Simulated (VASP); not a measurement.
# What PBE and r²SCAN cost for W3Br

The system is a crystal of composition W3Br. A run at the r²SCAN level (8 atoms, 10×10×2 k mesh) took 15 min in VASP, with 1 MPI rank on an Intel Xeon.

Cell: 8 atoms, space group P4/nmm, edges of 3.180, 3.180 and 15.734 Å, angles of 90°, 19.89 Å³ per atom. Single points with forces and stress, computed with VASP 6.6.1. Settings: a 10×10×2 k mesh; no spin polarisation.
- PBE (plane waves to 520 eV with PAW (Br, W_sv); also fields on a grid): 7.3 min with 1 MPI rank on an AMD EPYC (Zen 5); no gap, pressure 0.3 GPa, largest force 0.018 eV/Å
- r²SCAN (plane waves to 550 eV with PAW (Br, W_sv)): 15 min with 1 MPI rank on an Intel Xeon; no gap, pressure −1.9 GPa, largest force 0.307 eV/Å

No cost ratio is given, since the runs differ in hardware and settings. The time of r²SCAN includes a first step with PBE, which took 6.1 min.

Each step of the r²SCAN run was launched with `mpirun -np 1 vasp_std > vasp.out`.

Each time is the wall time of a single run on a host shared with other jobs, which makes it rough. Results belong to these settings; their convergence is not shown here.
